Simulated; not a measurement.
# What MP2 and CCSD(T) cost for CH6AlB2F

CH6AlB2F has 11 atoms, and is taken here as neutral and with spin multiplicity 1. A run at the CCSD(T)/def2-SVP level (104 basis functions) finished in 5.7 s, on 2 threads of an Arm Neoverse V2. Every run below took under ten seconds.

Neighbour distances include: Al–F 2.05 Å, Al–C 2.07 Å, Al–B 2.42 Å, B–F 1.43 Å. Single points, run with an electronic-structure code. Each run used 2 threads of an Arm Neoverse V2.

| Method | Basis | Energy (hartree) | Correlation energy (hartree) | Wall time | Notes |
| --- | --- | --- | --- | --- | --- |
| MP2 | def2-TZVPP (250 functions) | −432.92193 | −0.70919 | 4.5 s | 9 frozen orbitals |
| CCSD(T) | def2-SVP (104 functions) | −432.53758 | −0.63093 | 5.7 s | 9 frozen orbitals |

No ratio is drawn from the two times, since the runs differ in settings.

The CCSD(T)/def2-SVP run was launched with `dft run input.yaml --threads 2 --pin off --max-ram 4350MiB --events-out events.jsonl --progress --plain --runs-dir runs`.

Each time is the wall time of a single run on a shared host, where other jobs can slow it. The program was a development build of December 2026, and later builds may differ in speed. Unless noted, its times include a search for a lower state from other starts. The results hold for the settings shown, and need not be converged.
